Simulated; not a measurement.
# B7H6: results and run times by method

B7H6 has 13 atoms, and is taken here with a charge of −1 and with spin multiplicity 1. A run at the PBE0-D4/def2-TZVPD level (313 basis functions) needed 5.5 s, on 4 threads of an Arm Neoverse V2. Every run below took under a minute.

Neighbour distances: B–B 1.59 to 1.84 Å, B–H 1.19 to 1.20 Å. Single points, run with an electronic-structure code. Settings: def2-TZVPD (313 functions); no search from other starts. Each one ran with 4 threads of an Arm Neoverse V2.

| Method | Energy (hartree) | HOMO–LUMO gap (eV) | Wall time | Notes |
| --- | --- | --- | --- | --- |
| PBE-D4 | −177.37830 | 2.10 | 4.0 s | started from an earlier run |
| PBE0-D4 | −177.42093 | 3.87 | 5.5 s |  |
| ωB97M-V | −177.54620 | 6.91 | 18 s | started from an earlier run |

No ratio to PBE-D4 is drawn for PBE0-D4 or ωB97M-V, because of different settings or a start from an earlier run.

The PBE0-D4 run was launched with `dft run in.yaml --threads 4 --pin off --events-out ev --progress --plain --max-ram 4787MiB`.

Each time is the wall time of a single run on a shared host, where other jobs can slow it. The times of the program are those of a development build of December 2026. The results hold for the settings shown, and need not be converged.
